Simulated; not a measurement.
# Mo4Si2: results and run times by method

Mo4Si2 has 6 atoms, and is taken here with a charge of +1 and with spin multiplicity 4, which need not be its ground state. A run at the MP2/def2-TZVP level (234 basis functions) finished in 33 s, on 4 threads of an Intel Xeon Platinum 8259CL (Cascade Lake), building on an earlier run. Every run below took under five minutes.

Neighbour distances: Mo–Mo 2.30 to 3.24 Å, Mo–Si 2.50 to 2.53 Å, Si–Si 2.77 Å. Single points, computed with an electronic-structure code. Settings: def2-TZVP (234 functions); unrestricted; no search from other starts; core potential; started from an earlier run. Each run used 4 threads of an Intel Xeon Platinum 8259CL (Cascade Lake).

| Method | Energy (hartree) | Correlation energy (hartree) | Wall time | Notes |
| --- | --- | --- | --- | --- |
| PBE-D4 | −851.51823 | – | 9.5 s |  |
| revPBE-D4 | −851.81519 | – | 10 s |  |
| r²SCAN-D4 | −851.71772 | – | 24 s |  |
| PBE0-D4 | −851.31070 | – | 26 s |  |
| ωB97M-V | −851.09140 | – | 87 s |  |
| MP2 | −849.42365 | −1.76171 | 33 s | 10 frozen orbitals |

No ratio to PBE-D4 is drawn for the higher levels, because of a start from an earlier run. ⟨S²⟩ of the unrestricted determinant reaches 10.24, against 3.75 for a pure spin state.

The MP2 run was launched with `dft run in.yaml --threads 4 --pin off --events-out ev --progress --plain --max-ram 4787MiB`.

Times are wall-clock times, each measured once on a host shared with other jobs, which makes it rough. The times of the program are those of a development build of December 2026. Results belong to these settings; their convergence is not shown here.
